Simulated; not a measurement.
# The cost of calculations on CH8AlNSSi

CH8AlNSSi has 13 atoms, and is taken here as neutral and with spin multiplicity 1. A run at the CCSD(T)/def2-TZVPP level (300 basis functions) needed 4.8 min, on 4 threads of an Arm Neoverse V1. Every run below took under five minutes.

Neighbour distances include: Si–S 2.41 Å, Al–S 2.44 Å, Al–Si 2.40 Å, Si–N 1.70 Å. Single points, run with an electronic-structure code. Each run used 4 threads of an Arm Neoverse V1.

| Method | Basis | Energy (hartree) | Correlation energy (hartree) | HOMO–LUMO gap (eV) | Dipole (D) | Wall time | Notes |
| --- | --- | --- | --- | --- | --- | --- | --- |
| PBE-D4 | def2-TZVPP (300 functions) | −1027.31602 | – | 4.32 | 3.34 | 3.6 s | also forces |
| r²SCAN-D4 | def2-TZVPP (300 functions) | −1027.75762 | – | 4.74 | 3.41 | 7.5 s | also forces |
| PBE0-D4 | def2-TZVPP (300 functions) | −1027.41210 | – | 6.20 | – | 5.5 s |  |
| ωB97M-V | def2-TZVPP (300 functions) | −1027.77615 | – | 9.91 | 3.25 | 18 s | also forces |
| ωB97X-V | def2-TZVPP (300 functions) | −1027.71746 | – | 10.36 | – | 13 s |  |
| B2PLYP | def2-TZVPP (300 functions) | −1027.43815 | – | – | – | 9.0 s | 17 frozen orbitals |
| MP2 | def2-QZVPP (564 functions) | −1026.32622 | −0.83478 | – | – | 35 s | 17 frozen orbitals |
| CCSD(T) | def2-TZVPP (300 functions) | −1026.33679 | −0.87718 | – | – | 4.8 min | 17 frozen orbitals |

With matching settings and hardware, r²SCAN-D4/def2-TZVPP took about 2.1 times as long as PBE-D4/def2-TZVPP, and ωB97M-V/def2-TZVPP about 5.0 times. No ratio to PBE-D4/def2-TZVPP is drawn for the other higher levels, since the runs differ in settings.

The CCSD(T)/def2-TZVPP run was launched with `dft run in.yaml --threads 4 --pin off --events-out ev --progress --plain --max-ram 10444MiB`.

Each time is the wall time of a single run on a host shared with other jobs, which makes it rough. The times of the program are those of a development build of December 2026. Unless noted, its times include a search for a lower state from other starts. The results hold for the settings shown, and need not be converged.
